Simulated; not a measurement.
# Timings for C7H12O6Si: PBE, PBE0 and more

C7H12O6Si has 26 atoms, and is taken here as neutral and with spin multiplicity 3, which need not be its ground state. A run at the PBE0-D4/def2-SVP level (260 basis functions) finished in 26 s, on 4 threads of an Arm Neoverse V1. Every run below took under five minutes.

Neighbour distances include: Si–O 1.70 to 1.71 Å, Si–C 1.85 Å, C–O 1.21 to 1.37 Å, C–C 1.50 to 1.51 Å. Single points, run with an electronic-structure code. Settings: def2-SVP (260 functions); unrestricted; no search from other starts. Each one ran with 4 threads of an Arm Neoverse V1.

| Method | Energy (hartree) | Wall time | Notes |
| --- | --- | --- | --- |
| PBE-D4 | −1013.25920 | 72 s | started from an earlier run |
| r²SCAN-D4 | −1013.80571 | 29 s | started from an earlier run |
| PBE0-D4 | −1013.30302 | 26 s |  |

No ratio to PBE-D4 is drawn for r²SCAN-D4 or PBE0-D4, because of different settings or a start from an earlier run.

The PBE0-D4 run was launched with `dft run in.yaml --threads 4 --pin off --events-out ev --progress --plain --max-ram 6963MiB`.

Each time is the wall time of a single run on a shared host, where other jobs can slow it. The times of the program are those of a development build of December 2026. Results belong to these settings; their convergence is not shown here.
